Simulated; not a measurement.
How long does PBE0 take for ZnSiH4?

ZnSiH4 has 6 atoms, and is taken here with a charge of +1 and with spin multiplicity 2. A run at the PBE0-D4/def2-TZVP level (109 basis functions) needed 4.6 s, on 1 thread of an Intel Xeon Platinum 8488C (Sapphire Rapids).

Neighbour distances: Zn–Si 2.38 Å, Zn–H 1.56 Å, Si–H 1.49 Å. Single point with forces, computed with an electronic-structure code. Settings: def2-TZVP (109 functions); unrestricted. PBE0-D4 took 4.6 s on 1 thread of an Intel Xeon Platinum 8488C (Sapphire Rapids). Result: energy −2070.55452 hartree.

Another geometry was used too. Neighbour distances: Zn–Si 2.38 Å, Zn–H 1.56 Å, Si–H 1.50 Å. Single point with forces, computed with an electronic-structure code. Settings: def2-TZVP (109 functions); unrestricted. PBE-D4 took 9.7 s on 1 thread of an Arm Neoverse N1. Result: energy −2070.50846 hartree.

The PBE0-D4 run was launched with:
    dft run input.yaml --threads 1 --pin off --max-ram 2560MiB --backend cpu --events-out ev --progress --plain --runs-dir out

Each time is the wall time of a single run on a host shared with other jobs, which makes it rough. The times of the program are those of a development build of December 2026. Unless noted, its times include a search for a lower state from other starts. The results hold for the settings shown, and need not be converged.
